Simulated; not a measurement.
# InAlBBrF at 2 levels of theory: results, times and hardware

InAlBBrF has 5 atoms, and is taken here with a charge of +1 and with spin multiplicity 3, which need not be its ground state. A run at the PBE0/def2-TZVPD level (233 basis functions) took 84 s, on 2 threads of an Arm Neoverse V1. Every run below took under five minutes.

Neighbour distances include: In–Br 2.93 Å, In–B 2.82 Å, Al–Br 2.37 Å, Al–B 2.35 Å. Single point, computed with an electronic-structure code. Settings: def2-TZVPD (233 functions); unrestricted; core potential. PBE0 took 84 s on 2 threads of an Arm Neoverse V1. Result: energy −3130.72829 hartree.

Another geometry was used too. Neighbour distances include: In–Br 2.91 Å, In–B 2.73 Å, Al–Br 2.37 Å, Al–B 2.31 Å. Single point, run with an electronic-structure code. Settings: def2-SVP (104 functions); unrestricted; no search from other starts; core potential. r²SCAN-D4 took 12 s on 2 threads of an Arm Neoverse V1. Result: energy −3130.69847 hartree.

The PBE0/def2-TZVPD run was launched with `dft run input.yaml --threads 2 --pin off --max-ram 4350MiB --events-out events.jsonl --progress --plain --runs-dir runs`.

Times are wall-clock times, each measured once on a host shared with other jobs, which makes it rough. The times of the program are those of a development build of December 2026. Unless noted, its times include a search for a lower state from other starts. Results belong to these settings; their convergence is not shown here.
